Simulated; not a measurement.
# SiHOBr2F at 2 levels of theory: results, times and hardware

SiHOBr2F (SMILES O[Si](F)(Br)Br) has 6 atoms, and is taken here as neutral and with spin multiplicity 3, which need not be its ground state. A run at the PBE0-DH/ANO-RCC-VTZP level (194 basis functions) took 94 s, on 4 threads of an Arm Neoverse V2.

Neighbour distances: Si–Br 2.18 to 2.20 Å, Si–F 1.58 Å, Si–O 1.61 Å, O–H 0.96 Å. Single points, run with an electronic-structure code. Settings: unrestricted. Each one ran with 4 threads of an Arm Neoverse V2.
- ωB97X-V (x2c-TZVPPall, 214 functions): 67 s; energy −5677.97785 hartree
- PBE0-DH (ANO-RCC-VTZP, 194 functions; 25 frozen orbitals; also forces): 94 s; energy −5677.40925 hartree

No ratio is drawn from the two times, since the runs differ in settings.

The PBE0-DH/ANO-RCC-VTZP run was launched with `dft run in.yaml --threads 4 --pin off --events-out ev --progress --plain --max-ram 10444MiB`.

Times are wall-clock times, each measured once on a shared host, where other jobs can slow it. The program was a development build of December 2026, and later builds may differ in speed. Unless noted, its times include a search for a lower state from other starts. The results hold for the settings shown, and need not be converged.
